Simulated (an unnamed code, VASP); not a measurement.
# The cost of calculations on Ca3SbP

The system is a crystal of composition Ca3SbP. A relaxation of cell and atoms at the r²SCAN+rVV10 level (10 atoms, 6×6×2 k mesh) needed 6.2 min in the unnamed code, on 4 threads of an Intel Xeon at 2.5 GHz (Skylake/Cascade Lake).

Starting cell: 10 atoms, space group Cmcm, edges of 7.170, 7.170 and 9.909 Å, angles of 90°, 90° and 145.2°, 29.05 Å³ per atom. Relaxation of cell and atoms, computed with the unnamed code. Further output: fields on a grid. Settings: plane waves to 500 eV with PAW; a 6×6×2 k mesh; no spin polarisation. r²SCAN+rVV10 took 6.2 min on 4 threads of an Intel Xeon at 2.5 GHz (Skylake/Cascade Lake). Result: relaxed volume 29.73 Å³/atom, gap 0.80 eV.

The cell is the same as at the start above. Single point with forces and stress, computed with VASP 6.6.1. Settings: plane waves to 500 eV with PAW (Ca_sv, P, Sb); a 6×6×2 k mesh; no spin polarisation; PBEsol with 1 MPI rank on an AMD EPYC 7R13 (Zen 3). Result: gap 0.43 eV, pressure 0.2 GPa, largest force 0.006 eV/Å.

The r²SCAN+rVV10 run was launched with `dft run input.yaml --threads 4 --pin off --max-ram 4608MiB --backend cpu --events-out ev --progress --plain --runs-dir out`.

Times are wall-clock times, each measured once on a host shared with other jobs, which makes it rough. The times of the unnamed code are those of a development build of December 2026. Gaps are read on the k mesh, which can miss the band edges. Results belong to these settings; their convergence is not shown here.
